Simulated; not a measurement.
# The cost of calculations on SiH4

SiH4 has 5 atoms, and is taken here with a charge of +1 and with spin multiplicity 4, which need not be its ground state. A run at the CCSD(T)/def2-QZVPP level (190 basis functions) needed 12 s, on 4 threads of an Arm Neoverse V1. Every run below took under a minute.

Neighbour distances: Si–H 1.53 Å. Single points, computed with an electronic-structure code.

| Method | Basis | Energy (hartree) | Correlation energy (hartree) | Wall time | Hardware | Notes |
| --- | --- | --- | --- | --- | --- | --- |
| BLYP | cc-pVDZ (38 functions) | −291.23651 | – | 1.5 s | 1 thread, AMD EPYC 7R13 (Zen 3) | unrestricted |
| PBE | cc-pVDZ (38 functions) | −291.09112 | – | 2.6 s | 1 thread, AMD EPYC 7R13 (Zen 3) | unrestricted |
| r²SCAN | cc-pVDZ (38 functions) | −291.22160 | – | 3.9 s | 1 thread, AMD EPYC 7R13 (Zen 3) | unrestricted |
| HF | cc-pVDZ (38 functions) | −290.64744 | – | 0.21 s | 1 thread, AMD EPYC 7R13 (Zen 3) | unrestricted |
| B3LYP | cc-pVDZ (38 functions) | −291.26560 | – | 2.7 s | 1 thread, AMD EPYC 7R13 (Zen 3) | unrestricted |
| PBE0 | cc-pVDZ (38 functions) | −291.11890 | – | 1.1 s | 1 thread, AMD EPYC 7R13 (Zen 3) | unrestricted |
| ωB97M-V | cc-pVDZ (38 functions) | −291.18875 | – | 8.0 s | 1 thread, AMD EPYC 7R13 (Zen 3) | unrestricted |
| B2PLYP | cc-pVDZ (38 functions) | −291.10239 | – | 0.94 s | 1 thread, AMD EPYC 7R13 (Zen 3) | 5 frozen orbitals; unrestricted |
| MP2 | 6-31++G** (47 functions) | −290.70816 | −0.07732 | 0.48 s | 1 thread, Arm Neoverse V2 | 5 frozen orbitals; unrestricted |
| RPA@PBE | cc-pVDZ (38 functions) | −290.86092 | −0.24161 | 2.9 s | 1 thread, AMD EPYC 7R13 (Zen 3) | 5 frozen orbitals; unrestricted |
| FIC-NEVPT4(SD)(5,5) | 6-31G* (27 functions) | −290.70615 | – | 0.63 s | 1 thread, Arm Neoverse V2 | frozen core; restricted open-shell |
| CCSD(T) | cc-pVDZ (38 functions) | −290.76022 | −0.11279 | 0.74 s | 1 thread, AMD EPYC 7R13 (Zen 3) | 5 frozen orbitals; unrestricted |
| CCSD(T) | def2-QZVPP (190 functions) | −290.81276 | −0.14140 | 12 s | 4 threads, Arm Neoverse V1 | 5 frozen orbitals; unrestricted |
| CCSDT(Q) | cc-pVDZ (38 functions) | −290.76119 | −0.11376 | 4.3 s | 1 thread, AMD EPYC 7R13 (Zen 3) | 5 frozen orbitals; unrestricted |
| CCSDTQ | cc-pVDZ (38 functions) | −290.76121 | −0.11377 | 25 s | 1 × NVIDIA H100 + 2 threads, AMD EPYC 7R13 (Zen 3) | 5 frozen orbitals; unrestricted |
| full CI | cc-pVDZ (38 functions) | −290.76120 | – | 37 s | 1 × NVIDIA H100 + 2 threads, AMD EPYC 7R13 (Zen 3) | 5 frozen orbitals; restricted open-shell |

No ratio to PBE/cc-pVDZ is drawn for the higher levels, because of different hardware or settings or searches for a lower state. CCSDTQ/cc-pVDZ lies 0.99 millihartree below CCSD(T)/cc-pVDZ.

The CCSD(T)/def2-QZVPP run was launched with `dft run in.yaml --threads 4 --pin off --events-out ev --progress --plain --max-ram 9574MiB`.

Each time is the wall time of a single run on a shared host, where other jobs can slow it. Other jobs may have used the GPU too. The program was a development build of December 2026, and later builds may differ in speed. Unless noted, its times include a search for a lower state from other starts. The results hold for the settings shown, and need not be converged.
